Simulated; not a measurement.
# How long does PBE0 take for CH10BNOSi2?

CH10BNOSi2 (SMILES BN([SiH3])[SiH2]OC) has 16 atoms, and is taken here as neutral and with spin multiplicity 3, which need not be its ground state. A run at the PBE0/def2-SVPD level (211 basis functions) needed 26 s, on 2 threads of an Intel Xeon 6975P-C (Granite Rapids). Every run below took under a minute.

Neighbour distances include: Si–O 1.66 Å, Si–N 1.76 to 1.78 Å, C–O 1.41 Å, B–N 1.41 Å. Single point, run with an electronic-structure code. Settings: def2-SVPD (211 functions); unrestricted. PBE0 took 26 s on 2 threads of an Intel Xeon 6975P-C (Granite Rapids). Result: energy −777.01431 hartree.

Another geometry was used too. Neighbour distances include: Si–O 1.62 Å, Si–N 1.74 to 1.76 Å, C–O 1.39 Å, B–N 1.40 Å. Single point, computed with an electronic-structure code. Settings: def2-SVP (142 functions); unrestricted; no search from other starts. r²SCAN-D4 took 3.6 s on 2 threads of an Intel Xeon 6975P-C (Granite Rapids). Result: energy −777.30987 hartree.

The PBE0/def2-SVPD run was launched with `dft run input.yaml --threads 2 --pin off --max-ram 5220MiB --events-out events.jsonl --progress --plain --runs-dir runs`.

Each time is the wall time of a single run on a host shared with other jobs, which makes it rough. The program was a development build of December 2026, and later builds may differ in speed. Unless noted, its times include a search for a lower state from other starts. Results belong to these settings; their convergence is not shown here.
